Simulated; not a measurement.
# What PBE and r²SCAN cost for Na5ReO6

The system is a crystal of composition Na5ReO6. A run at the r²SCAN level (12 atoms, 5×5×5 k mesh) took 45 s, on 1 thread of an Intel Xeon 6975P-C (Granite Rapids), building on an earlier run. Every run below took under five minutes.

Starting cell: 12 atoms, space group C2/m, edges of 5.584, 5.584 and 5.556 Å, angles of 100.2°, 100.2° and 119.4°, 11.77 Å³ per atom. Relaxation of cell and atoms, run with an electronic-structure code. Settings: plane waves to 420 eV with PAW; a 4×4×4 k mesh; no spin polarisation. PBE took 61 s on 1 thread of an Intel Xeon Platinum 8488C (Sapphire Rapids). Result: relaxed volume 12.43 Å³/atom, gap 2.36 eV.

Another cell: 12 atoms, space group C2/m, edges of 5.181, 5.181 and 5.576 Å, angles of 78.7°, 78.7° and 113.8°, 10.65 Å³ per atom. Single point with forces, stress, bands on a path, DOS, populations and fields on a grid, computed with an electronic-structure code. Settings: plane waves to 500 eV with PAW; a 5×5×5 k mesh; no spin polarisation; started from an earlier run. r²SCAN took 45 s on 1 thread of an Intel Xeon 6975P-C (Granite Rapids). Result: gap 3.22 eV, pressure 21.8 GPa, largest force 3.999 eV/Å.

The forces show that the atoms are well away from equilibrium.

The r²SCAN run was launched with `dft run input.yaml --threads 1 --pin off --max-ram 2560MiB --backend cpu --events-out ev --progress --plain --runs-dir out`.

Each time is the wall time of a single run on a host shared with other jobs, which makes it rough. The times of the program are those of a development build of December 2026. Gaps are read on the k mesh, which can miss the band edges. Results belong to these settings; their convergence is not shown here.
